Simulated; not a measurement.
# The cost of calculations on HfAl2

The system is a crystal of composition HfAl2. A relaxation of cell and atoms at the r²SCAN level (12 atoms, 9×9×6 k mesh) took 5.2 min, on 1 thread of an Arm Neoverse V2. Every run below took under ten minutes.

Starting cell: 12 atoms, space group P6_3/mmc, edges of 5.221, 5.221 and 8.656 Å, angles of 90°, 90° and 120°, 17.03 Å³ per atom. Relaxations of cell and atoms, run with an electronic-structure code. Settings: no spin polarisation.

| Method | Basis | k mesh | Relaxed volume (Å³/atom) | Gap (eV) | Wall time | Hardware |
| --- | --- | --- | --- | --- | --- | --- |
| PBE | PAW, 420 eV | 12×12×6 | 17.34 | none | 7.3 min | 1 thread, Arm Neoverse V1 |
| r²SCAN | PAW, 500 eV | 9×9×6 | 17.09 | none | 5.2 min | 1 thread, Arm Neoverse V2 |

No ratio is drawn from the two times, since the runs differ in hardware and settings.

The r²SCAN run was launched with `dft run input.yaml --threads 1 --pin off --max-ram 2560MiB --backend cpu --events-out ev --progress --plain --runs-dir out`.

Times are wall-clock times, each measured once on a host shared with other jobs, which makes it rough. The program was a development build of December 2026, and later builds may differ in speed. The results hold for the settings shown, and need not be converged.
